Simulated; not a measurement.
# The cost of calculations on C4H11Si

C4H11Si (SMILES CCCC[SiH2+]) has 16 atoms, and is taken here with a charge of +1 and with spin multiplicity 1. A run at the r²SCAN-D4/def2-SVP level (129 basis functions) took 2.9 s, on 2 threads of an Arm Neoverse V1. Every run below took under ten seconds.

Neighbour distances: Si–C 1.88 Å, C–C 1.52 to 1.55 Å, Si–H 1.46 Å, C–H 1.09 to 1.10 Å. Single points, computed with an electronic-structure code. Each run used 2 threads of an Arm Neoverse V1.
- r²SCAN-D4 (def2-SVP, 129 functions; no search from other starts): 2.9 s; energy −447.88378 hartree
- HF (STO-3G, 40 functions): 0.22 s; energy −441.43915 hartree

No cost ratio is given, since the runs differ in settings.

The r²SCAN-D4/def2-SVP run was launched with `dft run input.yaml --threads 2 --pin off --max-ram 4350MiB --events-out events.jsonl --progress --plain --runs-dir runs`.

Times are wall-clock times, each measured once on a host shared with other jobs, which makes it rough. The times of the program are those of a development build of December 2026. Unless noted, its times include a search for a lower state from other starts. Results belong to these settings; their convergence is not shown here.
